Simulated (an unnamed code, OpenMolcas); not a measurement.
# The cost of calculations on CH5AlO

CH5AlO (SMILES O[CH2][AlH2]) has 8 atoms, and is taken here as neutral and with spin multiplicity 1.

Neighbour distances at the start include: Al–C 1.98 Å, C–O 1.35 Å, Al–H 1.57 to 1.67 Å, O–H 0.93 Å. Geometry optimisations, computed with the unnamed code.

| Method | Basis | Energy (hartree) | Dipole (D) | Wall time | Hardware |
| --- | --- | --- | --- | --- | --- |
| PBE-D4 | def2-SVP (71 functions) | −358.28959 | 2.59 | 13 s | 2 threads, Arm Neoverse V2 |
| PBE0 | def2-mTZVP (80 functions) | −358.52455 | 2.48 | 24 s | 1 thread, Intel Xeon 6975P-C (Granite Rapids) |

No cost ratio is given, since the runs differ in hardware and settings.

The geometry is the same as at the start above. Single point, computed with OpenMolcas 26.06. Settings: 6-311G (62 functions), CCSD(T) (7 frozen orbitals). Result: energy −357.76764 hartree, correlation energy −0.30367 hartree.

The CCSD(T)/6-311G run was launched with `pymolcas mol.input > mol.log`.

Each time is the wall time of a single run on a host shared with other jobs, which makes it rough. The unnamed code was a development build of December 2026, and later builds may differ in speed. Unless noted, its times include a search for a lower state from other starts. Results belong to these settings; their convergence is not shown here.
